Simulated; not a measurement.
# Timings for C4H3BBrF: r²SCAN, CCSD(T) and more

C4H3BBrF (SMILES FB1C=CC(Br)=C1) has 10 atoms, and is taken here as neutral and with spin multiplicity 1. A run at the CCSD(T)/def2-SVP level (131 basis functions) finished in 39 s, on 2 threads of an Intel Xeon Platinum 8259CL (Cascade Lake). Every run below took under a minute.

Neighbour distances include: C–Br 1.89 Å, B–F 1.32 Å, C–C 1.34 to 1.52 Å, B–C 1.58 to 1.59 Å. Single points, computed with an electronic-structure code. Hardware for each run: 2 threads of an Intel Xeon Platinum 8259CL (Cascade Lake).

| Method | Basis | Energy (hartree) | Correlation energy (hartree) | Wall time | Notes |
| --- | --- | --- | --- | --- | --- |
| MP2 | def2-TZVPP (276 functions) | −2851.11699 | −1.23078 | 17 s | 15 frozen orbitals |
| CCSD(T) | def2-SVP (131 functions) | −2850.31982 | −1.07045 | 39 s | 15 frozen orbitals |

No cost ratio is given, since the runs differ in settings.

Another geometry was used too. Neighbour distances include: C–Br 1.88 Å, B–F 1.31 Å, C–C 1.33 to 1.49 Å, B–C 1.57 to 1.58 Å. Single point, computed with an electronic-structure code. Settings: def2-SVP (131 functions); no search from other starts. r²SCAN-D4 took 3.3 s on 2 threads of an Intel Xeon Platinum 8259CL (Cascade Lake). Result: energy −2852.41665 hartree, HOMO–LUMO gap 2.36 eV.

The CCSD(T)/def2-SVP run was launched with `dft run input.yaml --threads 2 --pin off --max-ram 5220MiB --events-out events.jsonl --progress --plain --runs-dir runs`.

Each time is the wall time of a single run on a host shared with other jobs, which makes it rough. The program was a development build of December 2026, and later builds may differ in speed. Unless noted, its times include a search for a lower state from other starts. Results belong to these settings; their convergence is not shown here.
